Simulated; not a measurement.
# GeSi23O48 at 2 levels of theory: results, times and hardware

The system is a supercell of composition GeSi23O48 with a charge of +1 per cell. A run at the r²SCAN level (72 atoms, 1×1×1 k mesh) took 18 s, on 8 threads of an Intel Xeon Platinum 8488C (Sapphire Rapids).

Cell: 72 atoms, edges of 10.042, 10.042 and 11.019 Å, angles of 90°, 90° and 120°, 13.36 Å³ per atom. Single points with forces, computed with an electronic-structure code. Settings: a 1×1×1 k mesh; spin-polarised; total moment held. Each run used 8 threads of an Intel Xeon Platinum 8488C (Sapphire Rapids).

| Method | Basis | Gap (eV) | Largest force (eV/Å) | Net moment (μB) | Wall time | Notes |
| --- | --- | --- | --- | --- | --- | --- |
| PBE | PAW (an earlier set), 420 eV | 0.02 | 0.036 | 1.00 | 2.7 s | started from an earlier run |
| r²SCAN | PAW (an earlier set), 500 eV | 0.03 | 0.421 | 1.00 | 18 s |  |

No ratio is drawn from the two times, since the runs differ in settings.

The r²SCAN run was launched with `dft run input.yaml --threads 8 --pin off --max-ram 18841MiB --backend cpu --events-out ev --progress --plain --runs-dir out`.

Each time is the wall time of a single run on a host shared with other jobs, which makes it rough. The times of the program are those of a development build of December 2026. With spin, its times can include a search for a lower state. Gaps lie between the cell's highest filled and lowest empty level on the k mesh. The 1×1×1 mesh is coarse, and a denser one would cost more. The results hold for the settings shown, and need not be converged.
